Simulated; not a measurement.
# Timings for NaBNH3: PBE, CCSD(T) and more

NaBNH3 (SMILES N[BH][Na]) has 6 atoms, and is taken here as neutral and with spin multiplicity 1. A run at the CCSD(T)/def2-TZVPP level (136 basis functions) took 18 s, on 2 threads of an Arm Neoverse V1. Every run below took under a minute.

Neighbour distances: Na–B 2.50 Å, B–N 1.40 Å, N–H 1.00 to 1.01 Å, B–H 1.21 Å. Single points, run with an electronic-structure code. Settings: def2-TZVPP (136 functions). Each run used 2 threads of an Arm Neoverse V1.
- PBE-D4: 1.9 s; energy −243.49221 hartree
- r²SCAN-D4: 3.3 s; energy −243.63201 hartree
- B3LYP-D4: 2.7 s; energy −243.74556 hartree
- PBE0-D4: 2.2 s; energy −243.51274 hartree, HOMO–LUMO gap 3.10 eV
- ωB97M-V: 8.0 s; energy −243.66064 hartree
- CCSD(T) (3 frozen orbitals): 18 s; energy −243.28511 hartree, correlation energy −0.54264 hartree

At the same numerical settings on the same kind of machine, r²SCAN-D4 took about 1.7 times as long as PBE-D4, ωB97M-V about 4.2 times and CCSD(T) about 9.5 times.

The CCSD(T) run was launched with `dft run in.yaml --threads 2 --pin off --events-out ev --progress --plain --max-ram 4352MiB`.

Times are wall-clock times, each measured once on a host shared with other jobs, which makes it rough. The times of the program are those of a development build of December 2026. Unless noted, its times include a search for a lower state from other starts. Results belong to these settings; their convergence is not shown here.
